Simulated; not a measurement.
# LiZr31O64 at 2 levels of theory: results, times and hardware

The system is a supercell of composition LiZr31O64. A run at the HSE06 level (96 atoms, 1×1×1 shifted k mesh) finished in 2.7 min, on one NVIDIA GB300 GPU and 8 threads of an Arm Neoverse V2.

Cell: 96 atoms, edges of 10.256, 10.423 and 10.590 Å, angles of 90°, 99.6° and 90°, 11.63 Å³ per atom. Single point with forces, populations and analysis of states, run with an electronic-structure code. Settings: plane waves to 420 eV with PAW; a 1×1×1 shifted k mesh; spin-polarised; symmetry off. HSE06 took 2.7 min on one NVIDIA GB300 GPU and 8 threads of an Arm Neoverse V2. Result: gap 0.37 eV, largest force 1.700 eV/Å, net moment 1.00 μB.

At one k point in this cell, the results of HSE06 may be off. The forces show that the atoms are well away from equilibrium.

Starting cell: 96 atoms, edges of 10.256, 10.423 and 10.590 Å, angles of 90°, 99.6° and 90°, 11.63 Å³ per atom. Its atoms' positions may differ from those above. Relaxation of the atoms, run with an electronic-structure code. Further output: populations. Settings: plane waves to 420 eV with PAW; a 1×1×1 shifted k mesh; spin-polarised; symmetry off. PBEsol took 32 s on one NVIDIA GB300 GPU and 8 threads of an Arm Neoverse V2. Result: gap 0.14 eV, net moment 3.00 μB.

The HSE06 run was launched with `dft run in.yaml --threads 8 --pin off --max-ram 118750MiB --runs-dir r --events-out ev --progress --plain --backend cuda --devices 0,`.

Times are wall-clock times, each measured once on a shared host, where other jobs can slow it. Other jobs may have used the GPU too. The program was a development build of December 2026, and later builds may differ in speed. With spin, its times can include a search for a lower state. Gaps lie between the cell's highest filled and lowest empty level on the k mesh. Some runs may not have reached the lowest state. Results belong to these settings; their convergence is not shown here.
